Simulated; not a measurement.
# C4H12BrClN2Zr: results and run times by method

C4H12BrClN2Zr has 21 atoms, and is taken here as neutral and with spin multiplicity 1. A run at the CCSD(T)/def2-TZVPP level (500 basis functions) took 95 s, on one NVIDIA H100 GPU and 4 threads of an AMD EPYC 7R13 (Zen 3). Every run below took under five minutes.

Neighbour distances include: Zr–Br 2.55 Å, Zr–Cl 2.37 Å, Zr–N 2.00 Å, Zr–C 2.89 to 2.91 Å. Single points, run with an electronic-structure code. Settings: core potential. Each run used one NVIDIA H100 GPU and 4 threads of an AMD EPYC 7R13 (Zen 3).

| Method | Basis | Energy (hartree) | Correlation energy (hartree) | HOMO–LUMO gap (eV) | Dipole (D) | Wall time | Notes |
| --- | --- | --- | --- | --- | --- | --- | --- |
| LDA | def2-TZVPP (500 functions) | −3343.36120 | – | 3.45 | – | 4.2 s |  |
| revPBE-D4 | def2-TZVPP (500 functions) | −3350.61575 | – | 3.59 | – | 5.5 s |  |
| B97M-V | def2-TZVPP (500 functions) | −3350.33304 | – | 4.03 | – | 6.0 s |  |
| r²SCAN-D4 | def2-TZVPP (500 functions) | −3350.74162 | – | 3.94 | 4.22 | 7.0 s | also forces |
| HSE06-D4 | def2-TZVPP (500 functions) | −3350.12411 | – | 4.86 | – | 4.1 s |  |
| PBE0-D4 | def2-TZVPP (500 functions) | −3350.14508 | – | 5.63 | – | 3.9 s |  |
| r²SCANh-D4 | def2-TZVPP (500 functions) | −3350.71135 | – | 4.71 | – | 4.4 s |  |
| PBE-QIDH | def2-TZVPP (500 functions) | −3349.64626 | – | – | – | 7.0 s | 20 frozen orbitals |
| MP2 | def2-QZVPP (942 functions) | −3348.64224 | −2.41686 | – | – | 11 s | 20 frozen orbitals |
| RPA@PBE | def2-TZVPP (500 functions) | −3349.12996 | −3.10483 | – | – | 8.0 s | 20 frozen orbitals |
| CCSD(T) | def2-TZVPP (500 functions) | −3348.25292 | −2.10607 | – | – | 95 s | 20 frozen orbitals |

No ratio to LDA/def2-TZVPP is drawn for the higher levels, because of different settings or a GPU on a shared host.

The CCSD(T)/def2-TZVPP run was launched with `dft run in.yaml --threads 4 --pin off --events-out ev --progress --plain --max-ram 66560MiB --backend cuda --devices 0, --max-vram 37GiB`.

Each time is the wall time of a single run on a shared host, where other jobs can slow it. Other jobs may have used the GPU too. The times of the program are those of a development build of December 2026. Unless noted, its times include a search for a lower state from other starts. Results belong to these settings; their convergence is not shown here.
